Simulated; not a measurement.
# InSnSiH2F: results and run times by method

InSnSiH2F (SMILES F[Si]#[SnH-][InH+]) has 6 atoms, and is taken here as neutral and with spin multiplicity 1. A run at the r²SCAN-D4/def2-SVP level (94 basis functions) took 3.3 s, on 1 thread of an Intel Xeon Platinum 8259CL (Cascade Lake). Every run below took under ten seconds.

Neighbour distances include: In–Sn 2.87 Å, Sn–Si 2.66 Å, Si–F 1.73 Å, Sn–H 1.84 Å. Single points, run with an electronic-structure code. Each one ran with 1 thread of an Intel Xeon Platinum 8259CL (Cascade Lake).
- r²SCAN-D4 (def2-SVP, 94 functions; no search from other starts; core potential): 3.3 s; energy −794.86653 hartree, HOMO–LUMO gap 1.32 eV
- HF (STO-3G, 70 functions): 3.6 s; energy −12030.85958 hartree

No ratio is drawn from the two times, since the runs differ in settings.

The r²SCAN-D4/def2-SVP run was launched with `dft run input.yaml --threads 1 --pin off --max-ram 2610MiB --events-out events.jsonl --progress --plain --runs-dir runs`.

Times are wall-clock times, each measured once on a shared host, where other jobs can slow it. The program was a development build of December 2026, and later builds may differ in speed. Unless noted, its times include a search for a lower state from other starts. The results hold for the settings shown, and need not be converged.
